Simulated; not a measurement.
# How long does CCSD(T) take for CH3Si3?

CH3Si3 has 7 atoms, and is taken here with a charge of −1 and with spin multiplicity 1. A run at the CCSD(T)/def2-SVPD level (116 basis functions) finished in 12 s, on 2 threads of an Arm Neoverse N1.

Neighbour distances: Si–Si 2.39 to 2.58 Å, Si–C 1.87 to 1.93 Å, Si–H 1.70 to 1.74 Å, C–H 1.09 Å. Single points, computed with an electronic-structure code. Each run used 2 threads of an Arm Neoverse N1.
- MP2 (def2-TZVPPD, 232 functions; 16 frozen orbitals): 10 s; energy −906.90916 hartree, correlation energy −0.54332 hartree
- CCSD(T) (def2-SVPD, 116 functions; 16 frozen orbitals): 12 s; energy −906.55117 hartree, correlation energy −0.52559 hartree

No ratio is drawn from the two times, since the runs differ in settings.

The CCSD(T)/def2-SVPD run was launched with `dft run input.yaml --threads 2 --pin off --max-ram 4350MiB --events-out events.jsonl --progress --plain --runs-dir runs`.

Each time is the wall time of a single run on a host shared with other jobs, which makes it rough. The times of the program are those of a development build of December 2026. Unless noted, its times include a search for a lower state from other starts. The results hold for the settings shown, and need not be converged.
